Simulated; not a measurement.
# C5H5Cl2F at 2 levels of theory: results, times and hardware

C5H5Cl2F (SMILES FC1=CC(CCl)C1Cl) has 13 atoms, and is taken here as neutral and with spin multiplicity 1. A run at the r²SCAN-D4/def2-SVP level (145 basis functions) took 2.3 s, on 4 threads of an Arm Neoverse V1. Every run below took under ten seconds.

Neighbour distances: C–Cl 1.78 Å, C–F 1.33 Å, C–C 1.33 to 1.56 Å, C–H 1.07 to 1.09 Å. Single points, computed with an electronic-structure code. Each one ran with 4 threads of an Arm Neoverse V1.

| Method | Basis | Energy (hartree) | Wall time | Notes |
| --- | --- | --- | --- | --- |
| r²SCAN-D4 | def2-SVP (145 functions) | −1213.00502 | 2.3 s | no search from other starts |
| HF | STO-3G (53 functions) | −1197.08313 | 0.22 s |  |

No ratio is drawn from the two times, since the runs differ in settings.

The r²SCAN-D4/def2-SVP run was launched with `dft run input.yaml --threads 4 --pin off --max-ram 7830MiB --events-out events.jsonl --progress --plain --runs-dir runs`.

Times are wall-clock times, each measured once on a host shared with other jobs, which makes it rough. The times of the program are those of a development build of December 2026. Unless noted, its times include a search for a lower state from other starts. The results hold for the settings shown, and need not be converged.
